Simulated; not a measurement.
# The cost of calculations on C5H7N

C5H7N (SMILES N=CC=C1CC1) has 13 atoms, and is taken here as neutral and with spin multiplicity 1. A run at the r²SCAN-D4/def2-SVP level (119 basis functions) took 1.2 s, on 4 threads of an Arm Neoverse V2. Every run below took under ten seconds.

Neighbour distances: C–N 1.26 Å, C–C 1.32 to 1.52 Å, N–H 1.02 Å, C–H 1.08 to 1.09 Å. Single points, run with an electronic-structure code. Hardware for each run: 4 threads of an Arm Neoverse V2.
- r²SCAN-D4 (def2-SVP, 119 functions; no search from other starts): 1.2 s; energy −249.07186 hartree
- HF (STO-3G, 37 functions): 0.12 s; energy −244.70409 hartree

No cost ratio is given, since the runs differ in settings.

The r²SCAN-D4/def2-SVP run was launched with `dft run input.yaml --threads 4 --pin off --max-ram 8700MiB --events-out events.jsonl --progress --plain --runs-dir runs`.

Times are wall-clock times, each measured once on a shared host, where other jobs can slow it. The times of the program are those of a development build of December 2026. Unless noted, its times include a search for a lower state from other starts. The results hold for the settings shown, and need not be converged.
